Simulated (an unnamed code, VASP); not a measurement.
How long does HSE06 take for Zn12PS11?

The system is a supercell of composition Zn12PS11 with a charge of −1 per cell. A run at the HSE06 level (24 atoms, 1×1×1 shifted k mesh) needed 7.8 s in the unnamed code, on one NVIDIA H100 GPU and 4 threads of an AMD EPYC 7R13 (Zen 3).

Cell: 24 atoms, edges of 7.575, 7.575 and 11.362 Å, angles of 60°, 19.21 Å³ per atom. Single points with forces, populations and analysis of states, run with the unnamed code. Settings: a 1×1×1 shifted k mesh; no spin polarisation; symmetry off.

Method  Basis        Gap (eV)  Largest force (eV/Å)  Wall time  Hardware
r²SCAN  PAW, 500 eV  3.08      0.056                 16 s       4 threads, AMD EPYC 7R13 (Zen 3)
HSE06   PAW, 420 eV  –         0.060                 7.8 s      1 × NVIDIA H100 + 4 threads, AMD EPYC 7R13 (Zen 3)

No ratio is drawn from the two times, since the runs differ in hardware and settings. At one k point in this cell, the results of HSE06 may be off.

Another structure of this composition: 24 atoms, edges of 6.621, 6.621 and 12.520 Å, angles of 90°, 90° and 120°, 19.81 Å³ per atom. Single point with forces and stress, computed with VASP 6.6.1. Settings: plane waves to 520 eV with PAW (P, S, Zn); a 3×3×2 k mesh; no spin polarisation; PBE. Result: largest force 0.013 eV/Å.

The HSE06 run was launched with:
    dft run in.yaml --threads 4 --pin off --max-ram 42750MiB --runs-dir r --events-out ev --progress --plain --backend cuda --devices 0, --max-vram 37GiB

Times are wall-clock times, each measured once on a shared host, where other jobs can slow it. Other jobs may have used the GPU too. The times of the unnamed code are those of a development build of December 2026. Gaps lie between the cell's highest filled and lowest empty level on the k mesh. The 1×1×1 mesh is coarse, and a denser one would cost more. Results belong to these settings; their convergence is not shown here.
